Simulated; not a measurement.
# What HF and r²SCAN cost for C3H8LiSi

C3H8LiSi has 13 atoms, and is taken here with a charge of +1 and with spin multiplicity 1. A run at the r²SCAN-D4/def2-SVP level (109 basis functions) took 4.2 s, on 2 threads of an Arm Neoverse N1. Every run below took under ten seconds.

Neighbour distances include: Li–Si 2.63 Å, C–C 1.33 to 1.49 Å, Li–C 2.31 to 2.54 Å, Si–H 1.48 Å. Single points, computed with an electronic-structure code. Hardware for each run: 2 threads of an Arm Neoverse N1.
- r²SCAN-D4 (def2-SVP, 109 functions; no search from other starts): 4.2 s; energy −415.55971 hartree
- HF (STO-3G, 37 functions): 0.26 s; energy −409.63944 hartree

No cost ratio is given, since the runs differ in settings.

The r²SCAN-D4/def2-SVP run was launched with `dft run input.yaml --threads 2 --pin off --max-ram 4350MiB --events-out events.jsonl --progress --plain --runs-dir runs`.

Each time is the wall time of a single run on a host shared with other jobs, which makes it rough. The program was a development build of December 2026, and later builds may differ in speed. Unless noted, its times include a search for a lower state from other starts. The results hold for the settings shown, and need not be converged.
